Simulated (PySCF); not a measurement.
# Timings for C2H9BFNO3: HF and CAM-B3LYP

C2H9BFNO3 (SMILES CC(F)OB(O)O.N) has 17 atoms, and is taken here as neutral and with spin multiplicity 1. A run at the CAM-B3LYP-D3(BJ)/ma-def2-TZVP level (334 basis functions) finished in 25 s in PySCF, on 1 thread of an Arm Neoverse V1. Every run below took under a minute.

Neighbour distances include: C–F 1.38 Å, C–O 1.39 Å, B–O 1.36 to 1.37 Å, C–C 1.50 Å. No bond of normal length joins C2H6BFO3 and NH3, which come within 2.24 Å. Single points, computed with PySCF 2.14.0 (with in-house routines). Settings: density fitting. Hardware for each run: 1 thread of an Arm Neoverse V1.

| Method | Basis | Energy (hartree) | HOMO–LUMO gap (eV) | Dipole (D) | Wall time | Notes |
| --- | --- | --- | --- | --- | --- | --- |
| HF | def2-SV(P) (130 functions) | −483.90362 | 16.03 | 3.36 | 2.6 s | continuum solvent, chloroform |
| CAM-B3LYP-D3(BJ) | ma-def2-TZVP (334 functions) | −486.96775 | 9.27 | 2.62 | 25 s |  |

No ratio is drawn from the two times, since the runs differ in settings.

Times are wall-clock times, each measured once on a shared host, where other jobs can slow it. Results belong to these settings; their convergence is not shown here.
